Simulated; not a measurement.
# What r²SCAN and HSE06 cost for NaSi22O48

The system is a supercell of composition NaSi22O48 with a charge of +1 per cell. A run at the HSE06 level (71 atoms, 1×1×1 shifted k mesh) took 32 s, on one NVIDIA H100 GPU and 2 threads of an AMD EPYC 7R13 (Zen 3).

Cell: 71 atoms, edges of 9.902, 9.902 and 10.886 Å, angles of 90°, 90° and 120°, 13.02 Å³ per atom. Single points with forces, populations and analysis of states, computed with an electronic-structure code. Settings: a 1×1×1 shifted k mesh; no spin polarisation; symmetry off. Each run used one NVIDIA H100 GPU and 2 threads of an AMD EPYC 7R13 (Zen 3).

| Method | Basis | Gap (eV) | Largest force (eV/Å) | Wall time |
| --- | --- | --- | --- | --- |
| r²SCAN | PAW, 500 eV | 3.62 | 0.311 | 12 s |
| HSE06 | PAW, 420 eV | 5.38 | 0.863 | 32 s |

No cost ratio is given, since the runs differ in settings.

The HSE06 run was launched with `dft run in.yaml --threads 2 --pin off --max-ram 20900MiB --runs-dir r --events-out ev --progress --plain --backend cuda --devices 0, --max-vram 18GiB`.

Times are wall-clock times, each measured once on a shared host, where other jobs can slow it. Other jobs may have used the GPU too. The program was a development build of December 2026, and later builds may differ in speed. Gaps lie between the cell's highest filled and lowest empty level on the k mesh. The 1×1×1 mesh is coarse, and a denser one would cost more. The results hold for the settings shown, and need not be converged.
